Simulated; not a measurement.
# C5H10FNO at 3 levels of theory: results, times and hardware

C5H10FNO (SMILES CNC(=O)CC(C)F) has 18 atoms, and is taken here as neutral and with spin multiplicity 1. A run at the CCSD(T)/def2-SVP level (162 basis functions) finished in 62 s, on 4 threads of an Arm Neoverse V2.

Neighbour distances include: C–F 1.41 Å, C–O 1.22 Å, C–N 1.36 to 1.45 Å, C–C 1.52 to 1.53 Å. Single points, computed with an electronic-structure code. Each one ran with 4 threads of an Arm Neoverse V2.

| Method | Basis | Energy (hartree) | Correlation energy (hartree) | Wall time | Notes |
| --- | --- | --- | --- | --- | --- |
| MP2 | def2-TZVPP (388 functions) | −425.63961 | −1.53565 | 11 s | 8 frozen orbitals |
| CCSD(T) | def2-SVP (162 functions) | −424.94688 | −1.33340 | 62 s | 8 frozen orbitals |

No ratio is drawn from the two times, since the runs differ in settings.

Another geometry was used too. Neighbour distances include: C–F 1.39 Å, C–O 1.21 Å, C–N 1.35 to 1.44 Å, C–C 1.52 to 1.53 Å. Single point, run with an electronic-structure code. Settings: def2-SVP (162 functions); no search from other starts. r²SCAN-D4 took 2.3 s on 4 threads of an Arm Neoverse V2. Result: energy −425.84698 hartree.

The CCSD(T)/def2-SVP run was launched with `dft run input.yaml --threads 4 --pin off --max-ram 7830MiB --events-out events.jsonl --progress --plain --runs-dir runs`.

Times are wall-clock times, each measured once on a shared host, where other jobs can slow it. The program was a development build of December 2026, and later builds may differ in speed. Unless noted, its times include a search for a lower state from other starts. Results belong to these settings; their convergence is not shown here.
